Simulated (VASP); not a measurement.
# What PBE and r²SCAN cost for K2C3N3HO3

The system is a periodic cell of composition K2C3N3HO3. A run at the r²SCAN level (24 atoms, 4×4×4 k mesh) needed 39 min in VASP, with 1 MPI rank on an Intel Xeon.

Cell: 24 atoms, space group Cmcm, edges of 7.322, 7.322 and 6.817 Å, angles of 90°, 90° and 53.8°, 12.28 Å³ per atom. Single points with forces and stress, computed with VASP 6.6.1. Settings: a 4×4×4 k mesh; no spin polarisation.

| Method | Basis | Gap (eV) | Pressure (GPa) | Largest force (eV/Å) | Wall time | Hardware | Notes |
| --- | --- | --- | --- | --- | --- | --- | --- |
| PBE | PAW (C, H, K_sv, N, O), 600 eV | 4.43 | 2.5 | 0.305 | 11 min | 1 MPI rank, Intel Xeon Platinum 8375C (Ice Lake) |  |
| r²SCAN | PAW (C, H, K_sv, N, O), 580 eV | 4.85 | −0.7 | 0.278 | 39 min | 1 MPI rank, Intel Xeon | also field gradients |
| r²SCAN | PAW (C, H, K_sv, N, O), 580 eV | 4.85 | −0.7 | 0.278 | 12 min | 1 × NVIDIA H100 + 1 MPI rank, AMD EPYC 7R13 (Zen 3) | also field gradients |

No ratio to PBE is drawn for r²SCAN (CPU) or r²SCAN (GPU), since the runs differ in hardware and settings. The times of r²SCAN (CPU) and r²SCAN (GPU) include a first step with PBE, which took 11 min and 5.2 min. A busy host probably lengthened the run of r²SCAN (GPU).

Each step of the r²SCAN (CPU) run was launched with `mpirun -np 1 vasp_std > vasp.out`.

Times are wall-clock times, each measured once on a host shared with other jobs, which makes it rough. Other jobs may have used the GPU too. Gaps are read on the k mesh, which can miss the band edges. Results belong to these settings; their convergence is not shown here.
